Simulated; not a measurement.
# How long does CCSD(T) take for GeSiH5Br?

GeSiH5Br (SMILES [SiH3][GeH2][Br]) has 8 atoms, and is taken here as neutral and with spin multiplicity 1. A run at the CCSD(T)/def2-TZVP level (163 basis functions) needed 35 s, on 2 threads of an Intel Xeon Platinum 8488C (Sapphire Rapids). Every run below took under a minute.

Neighbour distances: Ge–Br 2.33 Å, Ge–Si 2.38 Å, Ge–H 1.54 Å, Si–H 1.49 to 1.50 Å. Single points, run with an electronic-structure code. Hardware for each run: 2 threads of an Intel Xeon Platinum 8488C (Sapphire Rapids).
- PBE0 (def2-TZVPD, 199 functions; also forces): 6.3 s; energy −4943.01894 hartree, HOMO–LUMO gap 6.82 eV, dipole 2.11 D
- CCSD(T) (def2-TZVP, 163 functions; 23 frozen orbitals): 35 s; energy −4940.38931 hartree, correlation energy −0.70799 hartree

No cost ratio is given, since the runs differ in settings.

Another geometry was used too. Neighbour distances: Ge–Br 2.30 Å, Ge–Si 2.37 Å, Ge–H 1.53 Å, Si–H 1.46 Å. Single point, computed with an electronic-structure code. Settings: def2-SVP (107 functions); no search from other starts. r²SCAN-D4 took 2.2 s on 2 threads of an Intel Xeon Platinum 8488C (Sapphire Rapids). Result: energy −4942.98236 hartree.

The CCSD(T)/def2-TZVP run was launched with `dft run input.yaml --threads 2 --pin off --max-ram 4350MiB --events-out events.jsonl --progress --plain --runs-dir runs`.

Times are wall-clock times, each measured once on a host shared with other jobs, which makes it rough. The times of the program are those of a development build of December 2026. Unless noted, its times include a search for a lower state from other starts. Results belong to these settings; their convergence is not shown here.
